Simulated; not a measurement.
# What PBE and CCSD(T) cost for CH7BGeO2

CH7BGeO2 (SMILES O[BH][GeH2][CH2]O) has 12 atoms, and is taken here as neutral and with spin multiplicity 1. A run at the CCSD(T)/def2-TZVPP level (270 basis functions) needed 3.5 min, on 4 threads of an Intel Xeon Platinum 8259CL (Cascade Lake).

Neighbour distances include: Ge–C 1.98 Å, B–Ge 2.07 Å, C–O 1.42 Å, B–O 1.35 Å. Single points, run with an electronic-structure code. Each run used 4 threads of an Intel Xeon Platinum 8259CL (Cascade Lake).

| Method | Basis | Energy (hartree) | Correlation energy (hartree) | HOMO–LUMO gap (eV) | Dipole (D) | Wall time | Notes |
| --- | --- | --- | --- | --- | --- | --- | --- |
| PBE-D4 | def2-TZVPP (270 functions) | −2294.15631 | – | 3.60 | 3.00 | 2.9 s | also forces |
| r²SCAN-D4 | def2-TZVPP (270 functions) | −2294.60125 | – | 4.17 | 3.08 | 4.9 s | also forces |
| B3LYP-D4 | def2-TZVPP (270 functions) | −2294.79766 | – | 5.52 | 3.17 | 5.5 s | also forces |
| PBE0-D4 | def2-TZVPP (270 functions) | −2294.22368 | – | 5.95 | – | 3.6 s |  |
| ωB97X-V | def2-TZVPP (270 functions) | −2294.46903 | – | 10.47 | – | 8.5 s |  |
| B2PLYP | def2-TZVPP (270 functions) | −2294.19464 | – | – | – | 7.0 s | 13 frozen orbitals |
| MP2 | def2-QZVPP (527 functions) | −2293.21853 | −1.33823 | – | – | 31 s | 13 frozen orbitals |
| CCSD(T) | def2-TZVPP (270 functions) | −2292.91838 | −1.09021 | – | – | 3.5 min | 13 frozen orbitals |

On like hardware and at like settings, r²SCAN-D4/def2-TZVPP took about 1.7 times as long as PBE-D4/def2-TZVPP, and B3LYP-D4/def2-TZVPP about 1.9 times. No ratio to PBE-D4/def2-TZVPP is drawn for the other higher levels, since the runs differ in settings.

The CCSD(T)/def2-TZVPP run was launched with `dft run in.yaml --threads 4 --pin off --events-out ev --progress --plain --max-ram 10444MiB`.

Times are wall-clock times, each measured once on a host shared with other jobs, which makes it rough. The program was a development build of December 2026, and later builds may differ in speed. Unless noted, its times include a search for a lower state from other starts. The results hold for the settings shown, and need not be converged.
